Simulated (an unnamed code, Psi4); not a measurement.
# CH5Ga at 6 levels of theory: results, times and hardware

CH5Ga has 7 atoms, and is taken here as neutral and with spin multiplicity 3, which need not be its ground state. A run at the MP2/aug-cc-pVDZ level (104 basis functions) finished in 30 s in Psi4, on 1 thread of an Intel Xeon Platinum 8259CL (Cascade Lake).

Neighbour distances: Ga–C 1.97 Å, Ga–H 1.57 Å, C–H 1.09 to 1.10 Å. Single points, computed with the unnamed code. Settings: def2-TZVP (109 functions); unrestricted; no search from other starts. Hardware for each run: 4 threads of an Intel Xeon at 2.6 GHz.
- PBE-D4 (started from an earlier run): energy −1965.43472 hartree
- r²SCAN-D4 (started from an earlier run): energy −1965.75275 hartree
- PBE0-D4: energy −1965.47820 hartree

No ratio to PBE-D4 is drawn for r²SCAN-D4 or PBE0-D4, because of different settings or a start from an earlier run.

Another geometry was used too. Neighbour distances: Ga–C 2.02 Å, Ga–H 1.58 Å, C–H 1.09 Å. Single points, computed with Psi4 1.11. Settings: unrestricted. Each run used 1 thread of an Intel Xeon Platinum 8259CL (Cascade Lake).
- HF (aug-cc-pVDZ, 104 functions): 17 s; energy −1963.79354 hartree, dipole 0.40 D
- B3LYP (6-31G*, 60 functions; Cartesian functions): 36 s; energy −1965.54454 hartree, dipole 0.35 D
- MP2 (aug-cc-pVDZ, 104 functions; 10 frozen orbitals): 30 s; energy −1964.04666 hartree, correlation energy −0.25312 hartree

No ratio to HF/aug-cc-pVDZ is drawn for B3LYP/6-31G* or MP2/aug-cc-pVDZ, since the runs differ in settings.

The MP2/aug-cc-pVDZ run was launched with `psi4 -n 1 job.inp job.out`.

Times are wall-clock times, each measured once on a shared host, where other jobs can slow it. The unnamed code was a development build of December 2026. The results hold for the settings shown, and need not be converged.
